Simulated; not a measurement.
# In26Al6N32 at 2 levels of theory: results, times and hardware

The system is an interface cell of composition In26Al6N32. A run at the HSE06 level (64 atoms, 3×4×1 k mesh) finished in 68 s, on one NVIDIA GB200 GPU and 8 threads of an Arm Neoverse V2.

Cell: 64 atoms, edges of 4.984, 3.114 and 53.113 Å, angles of 90°. Single point with forces, populations and analysis of states, run with an electronic-structure code. Settings: plane waves to 420 eV with PAW; a 3×4×1 k mesh; no spin polarisation. HSE06 took 68 s on one NVIDIA GB200 GPU and 8 threads of an Arm Neoverse V2. Result: gap 0.50 eV, largest force 0.106 eV/Å.

Another structure of this composition, at the start: 64 atoms, edges of 4.984, 3.114 and 51.483 Å, angles of 90°. Relaxation of the atoms and part of the cell, run with an electronic-structure code. Further output: populations. Settings: plane waves to 420 eV with PAW; a 4×6×1 k mesh; no spin polarisation. PBEsol took 17 s on one NVIDIA GB200 GPU and 8 threads of an Arm Neoverse V2. Result: gap 0.03 eV.

The HSE06 run was launched with `dft run in.yaml --threads 8 --pin off --max-ram 118750MiB --runs-dir r --events-out ev --progress --plain --backend cuda --devices 0, --max-vram 170GiB`.

Each time is the wall time of a single run on a shared host, where other jobs can slow it. Other jobs may have used the GPU too. The program was a development build of December 2026, and later builds may differ in speed. Gaps lie between the cell's highest filled and lowest empty level on the k mesh. The results hold for the settings shown, and need not be converged.
